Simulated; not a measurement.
# What PBE and CCSD(T) cost for C2H3Cl2F

C2H3Cl2F has 8 atoms, and is taken here as neutral and with spin multiplicity 1. A run at the CCSD(T)/def2-TZVPP level (219 basis functions) needed 26 s, on 4 threads of an AMD EPYC 9R45 (Zen 5). Every run below took under a minute.

Neighbour distances: C–Cl 1.77 Å, C–F 1.36 Å, C–C 1.51 Å, C–H 1.09 Å. The geometry need not be a minimum. Single points, run with an electronic-structure code. Each run used 4 threads of an AMD EPYC 9R45 (Zen 5).

| Method | Basis | Energy (hartree) | Correlation energy (hartree) | HOMO–LUMO gap (eV) | Wall time | Notes |
| --- | --- | --- | --- | --- | --- | --- |
| BLYP-D4 | def2-TZVPP (219 functions) | −1098.32010 | – | – | 0.65 s |  |
| PBE-D4 | def2-TZVPP (219 functions) | −1097.79384 | – | – | 0.70 s |  |
| B97M-V | def2-TZVPP (219 functions) | −1098.08471 | – | – | 2.2 s |  |
| r²SCAN-D4 | def2-TZVPP (219 functions) | −1098.21233 | – | – | 1.2 s |  |
| HF | STO-3G (36 functions) | −1083.74485 | – | – | 0.10 s |  |
| B3LYP-D4 | def2-TZVPP (219 functions) | −1098.39971 | – | – | 0.90 s |  |
| PBE0-D4 | def2-TZVPP (219 functions) | −1097.87477 | – | 8.94 | 0.95 s |  |
| ωB97M-V | def2-TZVPP (219 functions) | −1098.25479 | – | – | 2.2 s |  |
| PBE-QIDH | def2-TZVPP (219 functions) | −1097.67895 | – | – | 1.6 s | 13 frozen orbitals |
| MP2 | def2-QZVPP (401 functions) | −1097.09573 | −1.05135 | – | 5.5 s | 13 frozen orbitals |
| RPA@PBE | def2-TZVPP (219 functions) | −1097.49504 | −1.54229 | – | 1.4 s | 13 frozen orbitals |
| CCSD(T) | def2-TZVPP (219 functions) | −1097.06246 | −1.05134 | – | 26 s | 13 frozen orbitals |

With matching settings and hardware, PBE-QIDH/def2-TZVPP took about 0.70 times as long as B97M-V/def2-TZVPP, RPA@PBE/def2-TZVPP about 0.61 times and CCSD(T)/def2-TZVPP about 12 times. A ratio under one can come from fewer iterations or a quieter host. No ratio to B97M-V/def2-TZVPP is drawn for B3LYP-D4/def2-TZVPP, PBE0-D4/def2-TZVPP or MP2/def2-QZVPP, because of different settings or a very short run.

The CCSD(T)/def2-TZVPP run was launched with `dft run in.yaml --threads 4 --pin off --events-out ev --progress --plain --max-ram 9574MiB`.

Each time is the wall time of a single run on a shared host, where other jobs can slow it. The times of the program are those of a development build of December 2026. Unless noted, its times include a search for a lower state from other starts. The results hold for the settings shown, and need not be converged.
